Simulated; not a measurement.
# How long does PBE0 take for Li4Se2?

Li4Se2 has 6 atoms, and is taken here as neutral and with spin multiplicity 3, which need not be its ground state. A geometry optimisation at the PBE0-D4/def2-SVP level (100 basis functions) took 1.9 min, on 4 threads of an Arm Neoverse N1. Every run below took under five minutes.

Neighbour distances at the start: Li–Se 2.23 to 2.49 Å, Li–Li 2.67 Å. Geometry optimisation, computed with an electronic-structure code. Settings: def2-SVP (100 functions); unrestricted; no search from other starts. PBE0-D4 took 1.9 min on 4 threads of an Arm Neoverse N1. Result: energy −4832.13551 hartree, dipole 3.43 D.

The geometry is the same as at the start above. Single point with forces, computed with an electronic-structure code. Settings: def2-TZVPP (172 functions); restricted open-shell. wPBEh took 1.8 min on 4 threads of an Arm Neoverse N1. Result: energy −4832.67975 hartree, dipole 3.61 D.

The PBE0-D4/def2-SVP run was launched with `dft run in.yaml --threads 4 --pin off --events-out ev --progress --plain --max-ram 3916MiB`.

Times are wall-clock times, each measured once on a shared host, where other jobs can slow it. The times of the program are those of a development build of December 2026. Unless noted, its times include a search for a lower state from other starts. Results belong to these settings; their convergence is not shown here.
